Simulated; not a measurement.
C2H7S2: results and run times by method

C2H7S2 has 11 atoms, and is taken here with a charge of −1 and with spin multiplicity 1. A run at the B2PLYP/def2-TZVPPD level finished in 3.3 s, on 8 threads of an AMD EPYC 7R13 (Zen 3). Every run below took under ten seconds.

Neighbour distances: C–S 1.79 to 1.80 Å, S–H 1.34 Å, C–H 1.09 Å. No bond of normal length joins CH4S and CH3S, which come within 2.89 Å. Single points, run with an electronic-structure code. Settings: def2-TZVPPD. Hardware for each run: 8 threads of an AMD EPYC 7R13 (Zen 3).

Method     Energy (hartree)  Wall time  Notes
PBE-D4     −876.40850        1.8 s
r²SCAN-D4  −876.75074        2.4 s
B3LYP-D4   −876.91959        1.8 s
PBE0-D4    −876.48509        1.6 s
ωB97M-V    −876.75674        4.5 s
B2PLYP     −876.52293        3.3 s      12 frozen orbitals

At the same numerical settings on the same kind of machine, r²SCAN-D4 took about 1.3 times as long as PBE-D4, ωB97M-V about 2.5 times and B2PLYP about 1.9 times.

The B2PLYP run was launched with:
    dft run input.yaml --threads 8 --pin off --max-ram 22528MiB --backend cpu --events-out ev --progress --plain --runs-dir out

Each time is the wall time of a single run on a host shared with other jobs, which makes it rough. The program was a development build of December 2026, and later builds may differ in speed. Unless noted, its times include a search for a lower state from other starts. Results belong to these settings; their convergence is not shown here.
